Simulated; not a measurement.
# Timings for MgAlSiH5: PBE, CCSD(T) and more

MgAlSiH5 (SMILES [MgH][AlH][SiH3]) has 8 atoms, and is taken here as neutral and with spin multiplicity 1. A run at the CCSD(T)/def2-TZVPP level (186 basis functions) needed 32 s, on 2 threads of an Arm Neoverse V2.

Neighbour distances include: Al–Si 2.47 Å, Mg–Al 2.74 Å, Si–H 1.49 to 1.50 Å, Al–H 1.60 Å. Single points, computed with an electronic-structure code. Settings: def2-TZVPP (186 functions). Each one ran with 2 threads of an Arm Neoverse V2.

| Method | Energy (hartree) | Correlation energy (hartree) | HOMO–LUMO gap (eV) | Wall time | Notes |
| --- | --- | --- | --- | --- | --- |
| PBE-D4 | −734.55516 | – | – | 1.6 s |  |
| r²SCAN-D4 | −734.88629 | – | – | 3.6 s |  |
| B3LYP-D4 | −735.05616 | – | – | 2.0 s |  |
| PBE0-D4 | −734.63053 | – | 3.68 | 2.1 s |  |
| ωB97M-V | −734.89948 | – | – | 7.5 s |  |
| CCSD(T) | −733.82336 | −0.47652 | – | 32 s | 11 frozen orbitals |

On like hardware and at like settings, r²SCAN-D4 took about 2.2 times as long as PBE-D4, ωB97M-V about 4.7 times and CCSD(T) about 20 times.

The CCSD(T) run was launched with `dft run in.yaml --threads 2 --pin off --events-out ev --progress --plain --max-ram 4352MiB`.

Each time is the wall time of a single run on a host shared with other jobs, which makes it rough. The times of the program are those of a development build of December 2026. Unless noted, its times include a search for a lower state from other starts. Results belong to these settings; their convergence is not shown here.
